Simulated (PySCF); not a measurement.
# C3H9NOSi2: results and run times by method

C3H9NOSi2 has 16 atoms, and is taken here as neutral and with spin multiplicity 1. An NMR calculation at the PBE0/pcSseg-1 level (178 basis functions) finished in 25 s in PySCF, on 1 thread of an Arm Neoverse V1. Every run below took under a minute.

Neighbour distances include: Si–Si 2.61 Å, Si–N 1.78 Å, Si–C 1.89 to 1.91 Å, C–O 1.21 Å. NMR calculations, computed with PySCF 2.14.0 (with in-house routines). Settings: pcSseg-1 (178 functions); density fitting. Each run used 1 thread of an Arm Neoverse V1.
- PBE0 (continuum solvent, chloroform): 25 s; mean C shielding 128.4 ppm, mean H shielding 27.78 ppm, HOMO–LUMO gap 7.70 eV
- mPW1PW91: 23 s; mean C shielding 128.4 ppm, mean H shielding 27.99 ppm, HOMO–LUMO gap 7.71 eV

No ratio is drawn from the two times, since the runs differ in settings.

Each time is the wall time of a single run on a host shared with other jobs, which makes it rough. The results hold for the settings shown, and need not be converged.
